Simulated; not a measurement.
# How long does r²SCAN0 take for CH4F2GeO?

CH4F2GeO has 9 atoms, and is taken here with a charge of +1 and with spin multiplicity 2. A run at the r²SCAN0/STO-3G level (42 basis functions) took 14 s, on 4 threads of an Arm Neoverse N1. Every run below took under a minute.

Neighbour distances include: Ge–F 1.72 Å, Ge–O 1.74 Å, C–O 1.42 Å, Ge–H 1.52 Å. Single points with forces, computed with an electronic-structure code. Settings: unrestricted. Each one ran with 4 threads of an Arm Neoverse N1.

| Method | Basis | Energy (hartree) | Wall time | Notes |
| --- | --- | --- | --- | --- |
| PBEsol | aug-cc-pVTZ (335 functions) | −2389.14238 | 38 s | density fitting |
| r²SCAN0 | STO-3G (42 functions) | −2363.81028 | 14 s | no search from other starts |

No ratio is drawn from the two times, since the runs differ in settings.

The r²SCAN0/STO-3G run was launched with `dft run in.yaml --threads 4 --pin off --events-out ev --progress --plain --max-ram 10444MiB`.

Times are wall-clock times, each measured once on a host shared with other jobs, which makes it rough. The times of the program are those of a development build of December 2026. Unless noted, its times include a search for a lower state from other starts. The results hold for the settings shown, and need not be converged.
